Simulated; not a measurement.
# The cost of calculations on Hf4F3

The system is a crystal of composition Hf4F3. A run at the r²SCAN level (7 atoms, 12×12×2 k mesh) finished in 3.4 min, on 1 thread of an AMD EPYC 9R45 (Zen 5). Every run below took under five minutes.

Cell: 7 atoms, space group Cm, edges of 3.182, 3.182 and 14.865 Å, angles of 91°, 91° and 60°, 18.62 Å³ per atom. Single points with forces, stress, bands on a path, DOS, Bader charges and populations, run with an electronic-structure code. Settings: a 12×12×2 k mesh; no spin polarisation. Hardware for each run: 1 thread of an AMD EPYC 9R45 (Zen 5).
- PBE (plane waves to 420 eV with PAW; also fields on a grid): 2.4 min; no gap, pressure 0.0 GPa, largest force 0.002 eV/Å
- r²SCAN (plane waves to 500 eV with PAW): 3.4 min; no gap, pressure −2.6 GPa, largest force 0.264 eV/Å

No ratio is drawn from the two times, since the runs differ in settings.

The r²SCAN run was launched with `dft run input.yaml --threads 1 --pin off --max-ram 2560MiB --backend cpu --events-out ev --progress --plain --runs-dir out`.

Each time is the wall time of a single run on a shared host, where other jobs can slow it. The times of the program are those of a development build of December 2026. The results hold for the settings shown, and need not be converged.
